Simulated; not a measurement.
CaZn16Sn15P32 at 2 levels of theory: results, times and hardware

The system is a supercell of composition CaZn16Sn15P32. A run at the HSE06 level (64 atoms, 1×1×1 shifted k mesh) needed 27 s, on one NVIDIA GB200 GPU and 8 threads of an Arm Neoverse V2.

Cell: 64 atoms, edges of 11.244, 11.244 and 11.281 Å, angles of 90°, 22.28 Å³ per atom. Single point with forces, populations and analysis of states, run with an electronic-structure code. Settings: plane waves to 420 eV with PAW; a 1×1×1 shifted k mesh; no spin polarisation; symmetry off. HSE06 took 27 s on one NVIDIA GB200 GPU and 8 threads of an Arm Neoverse V2. Result: largest force 0.409 eV/Å.

At one k point in this cell, the results of HSE06 may be off.

Starting cell: 64 atoms, edges of 11.244, 11.244 and 11.281 Å, angles of 90°, 22.28 Å³ per atom. Its atoms' positions may differ from those above. Relaxation of the atoms, computed with an electronic-structure code. Further output: populations. Settings: plane waves to 420 eV with PAW; a 1×1×1 shifted k mesh; no spin polarisation; symmetry off. PBEsol took 9.8 s on one NVIDIA GB200 GPU and 8 threads of an Arm Neoverse V2. Result: gap 0.11 eV.

The HSE06 run was launched with:
    dft run in.yaml --threads 8 --pin off --max-ram 118750MiB --runs-dir r --events-out ev --progress --plain --backend cuda --devices 0, --max-vram 170GiB

Each time is the wall time of a single run on a shared host, where other jobs can slow it. Other jobs may have used the GPU too. The times of the program are those of a development build of December 2026. Gaps lie between the cell's highest filled and lowest empty level on the k mesh. The results hold for the settings shown, and need not be converged.
